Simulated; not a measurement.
How long does CCSD(T) take for C6H5BS?

C6H5BS (SMILES C#CC1=CC=CB1S) has 13 atoms, and is taken here as neutral and with spin multiplicity 1. A run at the CCSD(T)/def2-SVP level (141 basis functions) needed 97 s, on 2 threads of an AMD EPYC (Zen 3). Every run below took under five minutes.

Neighbour distances include: B–S 1.77 Å, C–C 1.22 to 1.49 Å, B–C 1.57 to 1.59 Å, S–H 1.35 Å. Single points, computed with an electronic-structure code. Hardware for each run: 2 threads of an AMD EPYC (Zen 3).

Method   Basis                       Energy (hartree)  Correlation energy (hartree)  Wall time  Notes
MP2      def2-TZVPP (329 functions)  −653.55258        −1.18607                      44 s       12 frozen orbitals
CCSD(T)  def2-SVP (141 functions)    −653.02418        −1.07210                      97 s       12 frozen orbitals

No cost ratio is given, since the runs differ in settings.

Another geometry was used too. Neighbour distances include: B–S 1.76 Å, C–C 1.20 to 1.47 Å, B–C 1.56 to 1.59 Å, S–H 1.33 Å. Single point, computed with an electronic-structure code. Settings: def2-SVP (141 functions); no search from other starts. r²SCAN-D4 took 6.0 s on 2 threads of an AMD EPYC (Zen 3). Result: energy −654.11872 hartree, HOMO–LUMO gap 1.85 eV.

The CCSD(T)/def2-SVP run was launched with:
    dft run input.yaml --threads 2 --pin off --max-ram 5220MiB --events-out events.jsonl --progress --plain --runs-dir runs

Times are wall-clock times, each measured once on a shared host, where other jobs can slow it. The times of the program are those of a development build of December 2026. Unless noted, its times include a search for a lower state from other starts. Results belong to these settings; their convergence is not shown here.
